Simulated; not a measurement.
# What PBE and r²SCAN cost for MgTi

The system is a crystal of composition MgTi. A relaxation of cell and atoms at the r²SCAN level (2 atoms, 18×18×18 k mesh) took 36 s, on 1 thread of an Arm Neoverse V2. Every run below took under a minute.

Starting cell: 2 atoms, space group Fm-3m, edges of 3.820 Å, angles of 60°, 19.71 Å³ per atom. Relaxations of cell and atoms, computed with an electronic-structure code. Settings: an 18×18×18 k mesh; no spin polarisation.
- PBE (plane waves to 420 eV with PAW): 48 s on 1 thread of an Intel Xeon Platinum 8259CL (Cascade Lake); relaxed volume 21.03 Å³/atom, no gap
- r²SCAN (plane waves to 500 eV with PAW): 36 s on 1 thread of an Arm Neoverse V2; relaxed volume 20.66 Å³/atom, no gap

No ratio is drawn from the two times, since the runs differ in hardware and settings.

The r²SCAN run was launched with `dft run input.yaml --threads 1 --pin off --max-ram 3072MiB --backend cpu --events-out ev --progress --plain --runs-dir out`.

Each time is the wall time of a single run on a host shared with other jobs, which makes it rough. The program was a development build of December 2026, and later builds may differ in speed. Results belong to these settings; their convergence is not shown here.
